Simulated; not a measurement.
# Timings for BGeHO: PBE, CCSDT(Q) and more

BGeHO has 4 atoms, and is taken here as neutral and with spin multiplicity 3, which need not be its ground state. A run at the CCSDT(Q)/cc-pVDZ level (60 basis functions) finished in 2.0 min, on 1 thread of an Arm Neoverse V1.

Neighbour distances: Ge–O 1.62 Å, B–Ge 1.88 Å, B–H 1.18 Å. Single points, run with an electronic-structure code. Hardware for each run: 1 thread of an Arm Neoverse V1.

| Method | Basis | Energy (hartree) | Correlation energy (hartree) | Wall time | Notes |
| --- | --- | --- | --- | --- | --- |
| PBE | cc-pVDZ (60 functions) | −2177.09515 | – | 2.0 s | unrestricted |
| r²SCAN | cc-pVDZ (60 functions) | −2177.46281 | – | 5.5 s | unrestricted |
| HF | cc-pVDZ (60 functions) | −2175.33528 | – | 2.5 s | unrestricted |
| B3LYP | cc-pVDZ (60 functions) | −2177.56467 | – | 2.8 s | unrestricted |
| PBE0 | cc-pVDZ (60 functions) | −2177.14003 | – | 3.0 s | unrestricted |
| ωB97M-V | cc-pVDZ (60 functions) | −2177.36255 | – | 14 s | unrestricted |
| B2PLYP | cc-pVDZ (60 functions) | −2177.01051 | – | 6.5 s | 16 frozen orbitals; unrestricted |
| MP2 | cc-pVDZ (60 functions) | −2175.67252 | −0.33724 | 6.5 s | 16 frozen orbitals; unrestricted |
| RPA@PBE | cc-pVDZ (60 functions) | −2175.84412 | −0.55660 | 3.9 s | 16 frozen orbitals; unrestricted |
| MRCISD+Q(4,5) | STO-3G (29 functions) | −2150.54916 | – | 1.2 s | restricted open-shell; no search from other starts |
| CCSD(T) | cc-pVDZ (60 functions) | −2175.70321 | −0.36793 | 30 s | 16 frozen orbitals; unrestricted |
| CCSDT(Q) | cc-pVDZ (60 functions) | −2175.70738 | −0.37209 | 2.0 min | 16 frozen orbitals; unrestricted |

No ratio to PBE/cc-pVDZ is drawn for the higher levels, because of different settings or searches for a lower state. CCSDT(Q)/cc-pVDZ lies 4.17 millihartree below CCSD(T)/cc-pVDZ.

The CCSDT(Q)/cc-pVDZ run was launched with `dft run in.yaml --threads 1 --pin off --events-out ev --progress --plain --max-ram 2393MiB`.

Times are wall-clock times, each measured once on a shared host, where other jobs can slow it. The program was a development build of December 2026, and later builds may differ in speed. Unless noted, its times include a search for a lower state from other starts. The results hold for the settings shown, and need not be converged.
